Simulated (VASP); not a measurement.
# How long does r²SCAN take for Ti4C4?

The system is a slab of composition Ti4C4. A run at the r²SCAN+rVV10 level (8 atoms, 14×14×1 k mesh) finished in 36 min in VASP, with 1 MPI rank on an AMD EPYC (Zen 5).

Starting cell: 8 atoms, edges of 2.975, 2.975 and 27.100 Å, angles of 90°. Relaxation of the atoms, computed with VASP 6.6.1. Settings: plane waves to 520 eV with PAW (C, Ti_sv); an 11×11×1 k mesh; no spin polarisation. PBEsol took 56 min with 2 MPI ranks on an Intel Xeon Platinum 8488C (Sapphire Rapids). Result: no gap.

Another structure of this composition: 8 atoms, edges of 2.969, 2.969 and 27.878 Å, angles of 90°. Single point with forces and stress, run with VASP 6.6.1. Settings: plane waves to 580 eV with PAW (C, Ti_sv); a 14×14×1 k mesh; no spin polarisation. r²SCAN+rVV10 took 36 min with 1 MPI rank on an AMD EPYC (Zen 5). Result: no gap, largest force 0.058 eV/Å.

The time of r²SCAN+rVV10 includes a first step with PBE, which took 11 min.

Each step of the r²SCAN+rVV10 run was launched with `mpirun -np 1 vasp_std > vasp.out`.

Each time is the wall time of a single run on a host shared with other jobs, which makes it rough. The results hold for the settings shown, and need not be converged.
